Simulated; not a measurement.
What HF and r²SCAN cost for CH4LiNaSi

CH4LiNaSi has 8 atoms, and is taken here as neutral and with spin multiplicity 1. A run at the r²SCAN-D4/def2-SVP level (76 basis functions) finished in 2.4 s, on 1 thread of an Arm Neoverse V2.

Neighbour distances include: Na–Si 3.05 Å, Si–C 1.76 Å, Na–C 2.89 Å, Li–Si 2.56 Å. Single points, computed with an electronic-structure code. Each one ran with 1 thread of an Arm Neoverse V2.

Method     Basis                    Energy (hartree)  Wall time  Notes
r²SCAN-D4  def2-SVP (76 functions)  −499.36159        2.4 s      no search from other starts
HF         STO-3G (32 functions)    −492.33704        0.16 s

No ratio is drawn from the two times, since the runs differ in settings.

The r²SCAN-D4/def2-SVP run was launched with:
    dft run input.yaml --threads 1 --pin off --max-ram 2610MiB --events-out events.jsonl --progress --plain --runs-dir runs

Each time is the wall time of a single run on a shared host, where other jobs can slow it. The program was a development build of December 2026, and later builds may differ in speed. Unless noted, its times include a search for a lower state from other starts. The results hold for the settings shown, and need not be converged.
